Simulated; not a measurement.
# What PBE and r²SCAN cost for Rb3KCdCl6

The system is a periodic cell of composition Rb3KCdCl6. A run at the r²SCAN level (22 atoms, 3×3×3 k mesh) finished in 70 s, on 1 thread of an Intel Xeon Platinum 8488C (Sapphire Rapids). Every run below took under five minutes.

Cell: 22 atoms, space group R-3c, edges of 8.957 Å, angles of 90.6°, 32.66 Å³ per atom. Single points with forces, stress, populations and field gradients, computed with an electronic-structure code. Settings: a 3×3×3 k mesh; no spin polarisation. Hardware for each run: 1 thread of an Intel Xeon Platinum 8488C (Sapphire Rapids).
- PBE (plane waves to 420 eV with PAW; also fields on a grid): 34 s; gap 3.94 eV, pressure −0.2 GPa, largest force 0.133 eV/Å
- r²SCAN (plane waves to 500 eV with PAW): 70 s; gap 4.57 eV, pressure −1.1 GPa, largest force 0.222 eV/Å

No ratio is drawn from the two times, since the runs differ in settings.

The r²SCAN run was launched with `dft run input.yaml --threads 1 --pin off --max-ram 2560MiB --backend cpu --events-out ev --progress --plain --runs-dir out`.

Times are wall-clock times, each measured once on a host shared with other jobs, which makes it rough. The program was a development build of December 2026, and later builds may differ in speed. Gaps are read on the k mesh, which can miss the band edges. Results belong to these settings; their convergence is not shown here.
